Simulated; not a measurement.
# Timings for FeHO2: PBE, r²SCAN and more

The system is a crystal of composition FeHO2. A run at the r²SCAN level (16 atoms, 5×15×10 k mesh) finished in 6.5 min, on 4 threads of an Intel Xeon Platinum 8259CL (Cascade Lake).

Cell: 16 atoms, space group Pnma, edges of 9.951, 3.018 and 4.598 Å, angles of 90°, 8.63 Å³ per atom. Single points with forces, stress, populations and field gradients, computed with an electronic-structure code. Settings: a 5×15×10 k mesh; spin-polarised. Hardware for each run: 4 threads of an Intel Xeon Platinum 8259CL (Cascade Lake).

| Method | Basis | Gap (eV) | Pressure (GPa) | Largest force (eV/Å) | Net moment (μB) | Wall time | Notes |
| --- | --- | --- | --- | --- | --- | --- | --- |
| LDA | PAW, 420 eV | none | −20.9 | 1.593 | 11.20 | 18 min |  |
| PBE+U | PAW, 420 eV | 1.89 | 5.4 | 0.399 | 0.00 | 3.4 min | U = 4 eV on Fe |
| r²SCAN | PAW, 500 eV | 1.34 | −3.0 | – | 0.00 | 6.5 min |  |

No ratio to PBE+U is drawn for r²SCAN, since the runs differ in settings.

The r²SCAN run was launched with `dft run input.yaml --threads 4 --pin off --max-ram 10240MiB --backend cpu --events-out ev --progress --plain --runs-dir out`.

Times are wall-clock times, each measured once on a host shared with other jobs, which makes it rough. The times of the program are those of a development build of December 2026. With spin, its times can include a search for a lower state. Gaps are read on the k mesh, which can miss the band edges. Some runs may not have reached the lowest state. Results belong to these settings; their convergence is not shown here.
